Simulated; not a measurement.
How long does CCSD(T) take for CLiOSb?

CLiOSb (SMILES [Li][O][C]#[Sb]) has 4 atoms, and is taken here as neutral and with spin multiplicity 1. A run at the CCSD(T)/def2-TZVPP level (131 basis functions) took 14 s, on 1 thread of an Arm Neoverse V1.

Neighbour distances: C–Sb 1.92 Å, C–O 1.24 Å, Li–O 1.64 Å. Single points, run with an electronic-structure code. Settings: core potential. Hardware for each run: 1 thread of an Arm Neoverse V1.

Method   Basis                       Energy (hartree)  Correlation energy (hartree)  HOMO–LUMO gap (eV)  Dipole (D)  Wall time  Notes
PBE0     def2-TZVPD (150 functions)  −361.00756        –                             2.63                10.73       5.7 s      also forces
CCSD(T)  def2-TZVPP (131 functions)  −360.26593        −0.79823                      –                   –           14 s       6 frozen orbitals

No cost ratio is given, since the runs differ in settings.

Another geometry was used too. Neighbour distances: C–Sb 1.87 Å, C–O 1.27 Å, Li–O 1.57 Å. Single point, run with an electronic-structure code. Settings: def2-SVP (63 functions); no search from other starts; core potential. r²SCAN-D4 took 2.0 s on 1 thread of an Arm Neoverse V1. Result: energy −361.03261 hartree.

The CCSD(T)/def2-TZVPP run was launched with:
    dft run input.yaml --threads 1 --pin off --max-ram 2610MiB --events-out events.jsonl --progress --plain --runs-dir runs

Times are wall-clock times, each measured once on a shared host, where other jobs can slow it. The program was a development build of December 2026, and later builds may differ in speed. Unless noted, its times include a search for a lower state from other starts. Results belong to these settings; their convergence is not shown here.
